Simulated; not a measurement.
# Timings for MoH3O4Cl: PBE, CCSD(T) and more

MoH3O4Cl (SMILES [O]=[Mo]([OH])([OH])([OH])[Cl]) has 9 atoms, and is taken here as neutral and with spin multiplicity 1. A run at the CCSD(T)/def2-TZVPP level (264 basis functions) needed 2.9 min, on 4 threads of an Intel Xeon 6975P-C (Granite Rapids). Every run below took under five minutes.

Neighbour distances: Mo–Cl 2.42 Å, Mo–O 1.67 to 1.86 Å, O–H 0.96 to 0.97 Å. Single points, run with an electronic-structure code. Settings: core potential. Each one ran with 4 threads of an Intel Xeon 6975P-C (Granite Rapids).

| Method | Basis | Energy (hartree) | Correlation energy (hartree) | HOMO–LUMO gap (eV) | Dipole (D) | Wall time | Notes |
| --- | --- | --- | --- | --- | --- | --- | --- |
| LDA | def2-TZVPP (264 functions) | −827.74420 | – | 2.98 | – | 1.8 s |  |
| BLYP-D4 | def2-TZVPP (264 functions) | −831.43452 | – | 2.92 | – | 2.1 s |  |
| B97M-V | def2-TZVPP (264 functions) | −831.25516 | – | 3.39 | – | 6.0 s |  |
| r²SCAN-D4 | def2-TZVPP (264 functions) | −831.33997 | – | 3.28 | 3.15 | 4.0 s | also forces |
| HSE06-D4 | def2-TZVPP (264 functions) | −830.94547 | – | 4.20 | – | 3.7 s |  |
| PBE0-D4 | def2-TZVPP (264 functions) | −830.96668 | – | 4.97 | – | 3.3 s |  |
| r²SCAN0-D4 | def2-TZVPP (264 functions) | −831.19647 | – | 5.19 | – | 4.9 s |  |
| PBE-QIDH | def2-TZVPP (264 functions) | −830.77601 | – | – | – | 8.5 s | 9 frozen orbitals |
| MP2 | def2-QZVPP (469 functions) | −830.43081 | −1.93566 | – | – | 23 s | 9 frozen orbitals |
| RPA@PBE | def2-TZVPP (264 functions) | −830.92643 | −2.57633 | – | – | 7.0 s | 9 frozen orbitals |
| CCSD(T) | def2-TZVPP (264 functions) | −830.27914 | −1.81737 | – | – | 2.9 min | 9 frozen orbitals |

At the same numerical settings on the same kind of machine, PBE-QIDH/def2-TZVPP took about 4.9 times as long as LDA/def2-TZVPP, RPA@PBE/def2-TZVPP about 4.0 times and CCSD(T)/def2-TZVPP about 100 times. No ratio to LDA/def2-TZVPP is drawn for r²SCAN-D4/def2-TZVPP or MP2/def2-QZVPP, since the runs differ in settings.

Another geometry was used too. Neighbour distances: Mo–Cl 2.41 Å, Mo–O 1.65 to 1.87 Å, O–H 0.96 Å. Single points, computed with an electronic-structure code. Settings: core potential.

| Method | Basis | Energy (hartree) | Correlation energy (hartree) | HOMO–LUMO gap (eV) | Dipole (D) | Wall time | Hardware | Notes |
| --- | --- | --- | --- | --- | --- | --- | --- | --- |
| PBE-D4 | def2-TZVPP (264 functions) | −831.03104 | – | 2.89 | 2.36 | 7.5 s | 2 threads, AMD EPYC 7R13 (Zen 3) | also forces |
| MP2 | def2-QZVPP (469 functions) | −830.43571 | −1.92936 | – | – | 5.5 s | 1 × NVIDIA H100 + 2 threads, AMD EPYC 7R13 (Zen 3) | 9 frozen orbitals |
| CCSD(T) | def2-TZVPP (264 functions) | −830.28794 | −1.81445 | – | – | 10 s | 1 × NVIDIA H100 + 2 threads, AMD EPYC 7R13 (Zen 3) | 9 frozen orbitals |

No ratio to PBE-D4/def2-TZVPP is drawn for MP2/def2-QZVPP or CCSD(T)/def2-TZVPP, since the runs differ in hardware and settings. A busy host probably lengthened the run of CCSD(T)/def2-TZVPP.

Neighbour distances at the start: Mo–Cl 2.29 Å, Mo–O 1.65 to 1.79 Å, O–H 0.96 Å. Geometry optimisation, run with an electronic-structure code. Settings: def2-TZVP (219 functions); core potential. PBE0-D4 took 1.8 min on one NVIDIA H100 GPU and 2 threads of an AMD EPYC 7R13 (Zen 3). Result: energy −830.96514 hartree, dipole 2.36 D.

The CCSD(T)/def2-TZVPP (CPU) run was launched with `dft run in.yaml --threads 4 --pin off --events-out ev --progress --plain --max-ram 11315MiB`.

Times are wall-clock times, each measured once on a host shared with other jobs, which makes it rough. Other jobs may have used the GPU too. The program was a development build of December 2026, and later builds may differ in speed. Unless noted, its times include a search for a lower state from other starts. The results hold for the settings shown, and need not be converged.
